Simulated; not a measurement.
C2H5BOSi: results and run times by method

C2H5BOSi has 10 atoms, and is taken here as neutral and with spin multiplicity 1. A run at the CCSD(T)/def2-TZVPP level (236 basis functions) finished in 2.2 min, on 2 threads of an AMD EPYC 9R45 (Zen 5). Every run below took under five minutes.

Neighbour distances include: Si–O 1.70 Å, Si–C 1.84 to 2.18 Å, C–O 1.41 Å, C–C 1.36 Å. Single points, computed with an electronic-structure code. Hardware for each run: 2 threads of an AMD EPYC 9R45 (Zen 5).

Method     Basis                       Energy (hartree)  Correlation energy (hartree)  HOMO–LUMO gap (eV)  Dipole (D)  Wall time  Notes
BLYP-D4    def2-TZVPP (236 functions)  −468.77801        –                             2.70                –           1.4 s
revPBE-D4  def2-TZVPP (236 functions)  −468.73114        –                             2.71                –           1.4 s
B97M-V     def2-TZVPP (236 functions)  −468.74182        –                             3.13                –           4.8 s
r²SCAN-D4  def2-TZVPP (236 functions)  −468.69574        –                             3.10                1.73        2.5 s      also forces
HSE06-D4   def2-TZVPP (236 functions)  −468.47537        –                             3.99                –           1.9 s
PBE0-D4    def2-TZVPP (236 functions)  −468.49211        –                             4.77                –           1.8 s
ωB97X-V    def2-TZVPP (236 functions)  −468.72432        –                             9.20                –           4.3 s
B2PLYP     def2-TZVPP (236 functions)  −468.55857        –                             –                   –           3.4 s      9 frozen orbitals
MP2        def2-QZVPP (448 functions)  −468.00385        −0.81207                      –                   –           13 s       9 frozen orbitals
RPA@PBE    def2-TZVPP (236 functions)  −468.38223        −1.26961                      –                   –           3.0 s      9 frozen orbitals
CCSD(T)    def2-TZVPP (236 functions)  −468.00497        −0.83059                      –                   –           2.2 min    9 frozen orbitals

At the same numerical settings on the same kind of machine, B2PLYP/def2-TZVPP took about 2.4 times as long as BLYP-D4/def2-TZVPP, RPA@PBE/def2-TZVPP about 2.2 times and CCSD(T)/def2-TZVPP about 93 times. No ratio to BLYP-D4/def2-TZVPP is drawn for r²SCAN-D4/def2-TZVPP or MP2/def2-QZVPP, since the runs differ in settings.

Neighbour distances at the start include: Si–O 1.75 Å, Si–C 1.86 to 2.22 Å, C–O 1.41 Å, C–C 1.38 Å. Geometry optimisations, run with an electronic-structure code.

Method     Basis                      Energy (hartree)  Dipole (D)  Wall time  Hardware
r²SCAN-D4  def2-SVP (99 functions)    −468.38003        1.92        23 s       1 thread, Intel Xeon Platinum 8488C (Sapphire Rapids)
PBE0-D4    def2-TZVP (191 functions)  −468.49101        1.75        16 s       2 threads, AMD EPYC 9R45 (Zen 5)

No cost ratio is given, since the runs differ in hardware and settings.

The CCSD(T)/def2-TZVPP run was launched with:
    dft run in.yaml --threads 2 --pin off --events-out ev --progress --plain --max-ram 4352MiB

Times are wall-clock times, each measured once on a host shared with other jobs, which makes it rough. The program was a development build of December 2026, and later builds may differ in speed. Unless noted, its times include a search for a lower state from other starts. The results hold for the settings shown, and need not be converged.
